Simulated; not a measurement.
# CH5GaOSn at 11 levels of theory: results, times and hardware

CH5GaOSn has 9 atoms, and is taken here as neutral and with spin multiplicity 1. A run at the CCSD(T)/def2-TZVPP level (230 basis functions) finished in 46 s, on 4 threads of an Intel Xeon 6975P-C (Granite Rapids). Every run below took under a minute.

Neighbour distances include: Ga–Sn 2.63 Å, Ga–C 2.16 Å, C–O 1.12 Å, Sn–H 1.71 Å. Single points, computed with an electronic-structure code. Settings: core potential. Each run used 4 threads of an Intel Xeon 6975P-C (Granite Rapids).

| Method | Basis | Energy (hartree) | Correlation energy (hartree) | HOMO–LUMO gap (eV) | Dipole (D) | Wall time | Notes |
| --- | --- | --- | --- | --- | --- | --- | --- |
| LDA | def2-TZVPP (230 functions) | −2251.20342 | – | 3.16 | – | 0.75 s |  |
| revPBE-D4 | def2-TZVPP (230 functions) | −2255.39247 | – | 3.24 | – | 1.1 s |  |
| B97M-V | def2-TZVPP (230 functions) | −2255.12220 | – | 3.65 | – | 3.7 s |  |
| r²SCAN-D4 | def2-TZVPP (230 functions) | −2255.51358 | – | 3.58 | 1.71 | 2.3 s | also forces |
| BHLYP-D4 | def2-TZVPP (230 functions) | −2255.35178 | – | 7.02 | – | 1.6 s |  |
| HSE06-D4 | def2-TZVPP (230 functions) | −2255.11824 | – | 4.35 | – | 1.9 s |  |
| PBE0-D4 | def2-TZVPP (230 functions) | −2255.12693 | – | 5.10 | – | 1.6 s |  |
| B2PLYP | def2-TZVPP (230 functions) | −2254.84374 | – | – | – | 3.0 s | 15 frozen orbitals |
| MP2 | def2-QZVPP (435 functions) | −2253.74458 | −1.43269 | – | – | 11 s | 15 frozen orbitals |
| RPA@PBE | def2-TZVPP (230 functions) | −2253.65281 | −1.46904 | – | – | 3.1 s | 15 frozen orbitals |
| CCSD(T) | def2-TZVPP (230 functions) | −2253.26412 | −0.99927 | – | – | 46 s | 15 frozen orbitals |

On like hardware and at like settings, B2PLYP/def2-TZVPP took about 2.9 times as long as revPBE-D4/def2-TZVPP, RPA@PBE/def2-TZVPP about 2.9 times and CCSD(T)/def2-TZVPP about 43 times. No ratio to revPBE-D4/def2-TZVPP is drawn for r²SCAN-D4/def2-TZVPP or MP2/def2-QZVPP, since the runs differ in settings.

The CCSD(T)/def2-TZVPP run was launched with `dft run in.yaml --threads 4 --pin off --events-out ev --progress --plain --max-ram 10444MiB`.

Each time is the wall time of a single run on a shared host, where other jobs can slow it. The times of the program are those of a development build of December 2026. Unless noted, its times include a search for a lower state from other starts. Results belong to these settings; their convergence is not shown here.
